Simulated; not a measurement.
# The cost of calculations on Ga2Se3

The system is a crystal of composition Ga2Se3. A run at the HSE06 level (10 atoms, 4×4×2 k mesh) took 2.7 min, on one NVIDIA H100 GPU and 2 threads of an AMD EPYC 7R13 (Zen 3).

Cell: 10 atoms, space group Cc, edges of 6.797, 6.797 and 6.693 Å, angles of 99.1°, 99.1° and 120.7°, 25.19 Å³ per atom. Single points with forces, stress and bands on a path, run with an electronic-structure code. Settings: no spin polarisation.
- PBE (plane waves to 420 eV with PAW; 4×4×4 mesh): 50 s on 2 threads of an AMD EPYC 7R13 (Zen 3); gap 1.18 eV, pressure 2.3 GPa, largest force 0.337 eV/Å
- r²SCAN (plane waves to 500 eV with PAW; 4×4×4 mesh): 52 s on 2 threads of an AMD EPYC 7R13 (Zen 3); gap 1.62 eV, pressure 0.0 GPa, largest force 0.001 eV/Å
- HSE06 (plane waves to 420 eV with PAW; 4×4×2 mesh): 2.7 min on one NVIDIA H100 GPU and 2 threads of an AMD EPYC 7R13 (Zen 3); gap 2.11 eV, pressure 0.3 GPa, largest force 0.016 eV/Å
- PBE0 (plane waves to 420 eV with PAW; 4×4×2 mesh): 2.9 min on one NVIDIA H100 GPU and 2 threads of an AMD EPYC 7R13 (Zen 3); gap 2.77 eV, pressure 0.1 GPa, largest force 0.021 eV/Å

No ratio to PBE is drawn for r²SCAN, HSE06 or PBE0, since the runs differ in hardware or settings.

Starting cell: 10 atoms, space group Cc, edges of 6.710, 6.710 and 6.660 Å, angles of 98.9°, 98.9° and 120.5°, 24.56 Å³ per atom. Relaxations of cell and atoms, computed with an electronic-structure code. Settings: a 6×6×4 k mesh; no spin polarisation. Hardware for each run: 2 threads of an Intel Xeon Platinum 8559C (Emerald Rapids).
- PBE (plane waves to 420 eV with PAW): 2.9 min; relaxed volume 26.14 Å³/atom, gap 1.05 eV
- r²SCAN (plane waves to 500 eV with PAW): 4.9 min; relaxed volume 25.17 Å³/atom, gap 1.62 eV

No ratio is drawn from the two times, since the runs differ in settings.

The r²SCAN (relaxation) run was launched with `dft run input.yaml --threads 2 --pin off --max-ram 5120MiB --backend cpu --events-out ev --progress --plain --runs-dir out`.

Times are wall-clock times, each measured once on a host shared with other jobs, which makes it rough. Other jobs may have used the GPU too. The times of the program are those of a development build of December 2026. Gaps are read on the k mesh, which can miss the band edges. The results hold for the settings shown, and need not be converged.
